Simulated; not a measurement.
C7H5ClS at 4 levels of theory: results, times and hardware

C7H5ClS (SMILES C#Cc1cc(C)sc1Cl) has 14 atoms, and is taken here as neutral and with spin multiplicity 1. A run at the CCSD(T)/def2-SVP level (159 basis functions) finished in 13 s, on 4 threads of an Intel Xeon 6975P-C (Granite Rapids). Every run below took under a minute.

Neighbour distances: C–Cl 1.71 Å, C–S 1.73 to 1.75 Å, C–C 1.22 to 1.49 Å, C–H 1.07 to 1.10 Å. Single points, computed with an electronic-structure code. Each run used 4 threads of an Intel Xeon 6975P-C (Granite Rapids).

Method   Basis                       Energy (hartree)  Correlation energy (hartree)  HOMO–LUMO gap (eV)  Dipole (D)  Wall time  Notes
PBE0     def2-SVPD (234 functions)   −1127.01358       –                             5.27                2.21        4.5 s      also forces
MP2      def2-TZVPP (371 functions)  −1126.51577       −1.46647                      –                   –           8.4 s      17 frozen orbitals
CCSD(T)  def2-SVP (159 functions)    −1125.73985       −1.28594                      –                   –           13 s       17 frozen orbitals

No ratio to PBE0/def2-SVPD is drawn for MP2/def2-TZVPP or CCSD(T)/def2-SVP, since the runs differ in settings.

Another geometry was used too. Neighbour distances: C–Cl 1.71 Å, C–S 1.73 to 1.74 Å, C–C 1.20 to 1.49 Å, C–H 1.05 to 1.09 Å. Single point, run with an electronic-structure code. Settings: def2-SVP (159 functions); no search from other starts. r²SCAN-D4 took 1.2 s on 4 threads of an Intel Xeon 6975P-C (Granite Rapids). Result: energy −1127.38790 hartree.

The CCSD(T)/def2-SVP run was launched with:
    dft run input.yaml --threads 4 --pin off --max-ram 7830MiB --events-out events.jsonl --progress --plain --runs-dir runs

Times are wall-clock times, each measured once on a shared host, where other jobs can slow it. The program was a development build of December 2026, and later builds may differ in speed. Unless noted, its times include a search for a lower state from other starts. The results hold for the settings shown, and need not be converged.
